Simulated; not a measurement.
# CH3SiSn at 4 levels of theory: results, times and hardware

CH3SiSn (SMILES C[Si]#[Sn]) has 6 atoms, and is taken here as neutral and with spin multiplicity 2. A run at the CCSD(T)/def2-SVP level (73 basis functions) needed 29 s, on 1 thread of an Intel Xeon Platinum 8259CL (Cascade Lake). Every run below took under five minutes.

Neighbour distances: Sn–Si 2.38 Å, Si–C 1.89 Å, C–H 1.10 Å. Single points, computed with an electronic-structure code. Settings: unrestricted; core potential. Each one ran with 1 thread of an Intel Xeon Platinum 8259CL (Cascade Lake).

| Method | Basis | Energy (hartree) | Correlation energy (hartree) | Dipole (D) | Wall time | Notes |
| --- | --- | --- | --- | --- | --- | --- |
| PBE0 | def2-TZVPD (163 functions) | −543.50605 | – | 1.37 | 2.0 min | also forces |
| MP2 | def2-TZVPP (165 functions) | −542.42988 | −0.56133 | – | 71 s | 10 frozen orbitals |
| CCSD(T) | def2-SVP (73 functions) | −542.07980 | −0.36055 | – | 29 s | 10 frozen orbitals |

No ratio to PBE0/def2-TZVPD is drawn for MP2/def2-TZVPP or CCSD(T)/def2-SVP, since the runs differ in settings. ⟨S²⟩ of the unrestricted determinant reaches 1.31, against 0.75 for a pure spin state. The T1 diagnostic reaches 0.054, so coupled cluster is less dependable here than usual.

Another geometry was used too. Neighbour distances: Sn–Si 2.33 Å, Si–C 1.90 Å, C–H 1.09 Å. Single point, run with an electronic-structure code. Settings: def2-SVP (73 functions); unrestricted; no search from other starts; core potential. r²SCAN-D4 took 12 s on 1 thread of an Intel Xeon Platinum 8259CL (Cascade Lake). Result: energy −543.55114 hartree.

The CCSD(T)/def2-SVP run was launched with `dft run input.yaml --threads 1 --pin off --max-ram 2610MiB --events-out events.jsonl --progress --plain --runs-dir runs`.

Each time is the wall time of a single run on a host shared with other jobs, which makes it rough. The times of the program are those of a development build of December 2026. Unless noted, its times include a search for a lower state from other starts. Results belong to these settings; their convergence is not shown here.
